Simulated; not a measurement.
# Timings for Ga3AlN4: PBE, r²SCAN and more

The system is a periodic cell of composition Ga3AlN4. A relaxation of cell and atoms at the r²SCAN level (16 atoms, 4×4×4 k mesh) needed 67 s, on 8 threads of an AMD EPYC 7R43 (Zen 3).

Starting cell: 16 atoms, space group P1, edges of 5.475, 5.475 and 6.322 Å, angles of 90°, 106.8° and 99.6°, 11.16 Å³ per atom. Relaxations of cell and atoms, computed with an electronic-structure code. Settings: a 4×4×4 k mesh; no spin polarisation.

| Method | Basis | Relaxed volume (Å³/atom) | Gap (eV) | Wall time | Hardware |
| --- | --- | --- | --- | --- | --- |
| PBE | PAW (an earlier set), 420 eV | 11.46 | 2.10 | 29 s | 8 threads, Arm Neoverse V2 |
| PBEsol | PAW (an earlier set), 420 eV | 11.13 | 2.24 | 27 s | 8 threads, Arm Neoverse V2 |
| r²SCAN | PAW (an earlier set), 500 eV | 11.12 | 2.76 | 67 s | 8 threads, AMD EPYC 7R43 (Zen 3) |

No ratio to PBE is drawn for r²SCAN, since the runs differ in hardware and settings.

The r²SCAN run was launched with `dft run input.yaml --threads 8 --pin off --max-ram 22528MiB --backend cpu --events-out ev --progress --plain --runs-dir out`.

Each time is the wall time of a single run on a host shared with other jobs, which makes it rough. The program was a development build of December 2026, and later builds may differ in speed. Gaps are read on the k mesh, which can miss the band edges. The results hold for the settings shown, and need not be converged.
